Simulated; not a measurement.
# How long does CCSD(T) take for BGe2H4F?

BGe2H4F has 8 atoms, and is taken here as neutral and with spin multiplicity 1. A run at the CCSD(T)/def2-SVP level (112 basis functions) took 8.4 s, on 2 threads of an Intel Xeon 6975P-C (Granite Rapids).

Neighbour distances include: Ge–Ge 2.47 Å, B–Ge 2.35 to 2.36 Å, B–F 1.38 Å, Ge–H 1.80 to 1.81 Å. Single points, run with an electronic-structure code. Hardware for each run: 2 threads of an Intel Xeon 6975P-C (Granite Rapids).

| Method | Basis | Energy (hartree) | Correlation energy (hartree) | HOMO–LUMO gap (eV) | Dipole (D) | Wall time | Notes |
| --- | --- | --- | --- | --- | --- | --- | --- |
| PBE0 | def2-TZVPD (221 functions) | −4280.50869 | – | 4.35 | 2.46 | 5.4 s | also forces |
| MP2 | def2-TZVPP (214 functions) | −4278.08297 | −0.87357 | – | – | 3.9 s | 20 frozen orbitals |
| CCSD(T) | def2-SVP (112 functions) | −4277.30683 | −0.78525 | – | – | 8.4 s | 20 frozen orbitals |

No ratio to PBE0/def2-TZVPD is drawn for MP2/def2-TZVPP or CCSD(T)/def2-SVP, since the runs differ in settings.

The CCSD(T)/def2-SVP run was launched with `dft run input.yaml --threads 2 --pin off --max-ram 4350MiB --events-out events.jsonl --progress --plain --runs-dir runs`.

Times are wall-clock times, each measured once on a shared host, where other jobs can slow it. The times of the program are those of a development build of December 2026. Unless noted, its times include a search for a lower state from other starts. Results belong to these settings; their convergence is not shown here.
